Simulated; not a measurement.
# Sc2TiN3 at 2 levels of theory: results, times and hardware

The system is a crystal of composition Sc2TiN3. A run at the r²SCAN level (12 atoms, 8×8×6 k mesh) took 53 s, on 1 thread of an Intel Xeon 6975P-C (Granite Rapids). Every run below took under a minute.

Cell: 12 atoms, space group C2/m, edges of 5.395, 5.395 and 5.409 Å, angles of 99.6°, 99.6° and 120°, 10.72 Å³ per atom. Single points with forces and stress, run with an electronic-structure code. Settings: no spin polarisation. Each run used 1 thread of an Intel Xeon 6975P-C (Granite Rapids).

| Method | Basis | k mesh | Gap (eV) | Pressure (GPa) | Largest force (eV/Å) | Wall time |
| --- | --- | --- | --- | --- | --- | --- |
| PBE | PAW, 420 eV | 6×6×4 | none | 0.0 | 0.012 | 10 s |
| r²SCAN | PAW, 500 eV | 8×8×6 | none | −2.2 | 0.017 | 53 s |

No ratio is drawn from the two times, since the runs differ in settings.

The r²SCAN run was launched with `dft run input.yaml --threads 1 --pin off --max-ram 2560MiB --backend cpu --events-out ev --progress --plain --runs-dir out`.

Each time is the wall time of a single run on a host shared with other jobs, which makes it rough. The program was a development build of December 2026, and later builds may differ in speed. The results hold for the settings shown, and need not be converged.
